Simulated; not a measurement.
# C2H7GeIn at 2 levels of theory: results, times and hardware

C2H7GeIn (SMILES C[CH2][GeH][In].[H]) has 11 atoms, and is taken here as neutral and with spin multiplicity 3, which need not be its ground state. A run at the r²SCAN-D4/def2-SVP level (121 basis functions) needed 12 s, on 2 threads of an Intel Xeon at 2.5 GHz (Skylake/Cascade Lake). Every run below took under a minute.

Neighbour distances include: In–Ge 2.77 Å, Ge–C 2.14 Å, C–C 1.51 Å, Ge–H 1.66 Å. No bond of normal length joins C2H6GeIn and H, which come within 2.24 Å. Single points, run with an electronic-structure code. Settings: unrestricted. Hardware for each run: 2 threads of an Intel Xeon at 2.5 GHz (Skylake/Cascade Lake).
- r²SCAN-D4 (def2-SVP, 121 functions; no search from other starts; core potential): 12 s; energy −2347.16660 hartree
- HF (STO-3G, 62 functions): 22 s; energy −7813.32003 hartree

No ratio is drawn from the two times, since the runs differ in settings.

The r²SCAN-D4/def2-SVP run was launched with `dft run input.yaml --threads 2 --pin off --max-ram 4350MiB --events-out events.jsonl --progress --plain --runs-dir runs`.

Each time is the wall time of a single run on a shared host, where other jobs can slow it. The program was a development build of December 2026, and later builds may differ in speed. Unless noted, its times include a search for a lower state from other starts. Results belong to these settings; their convergence is not shown here.
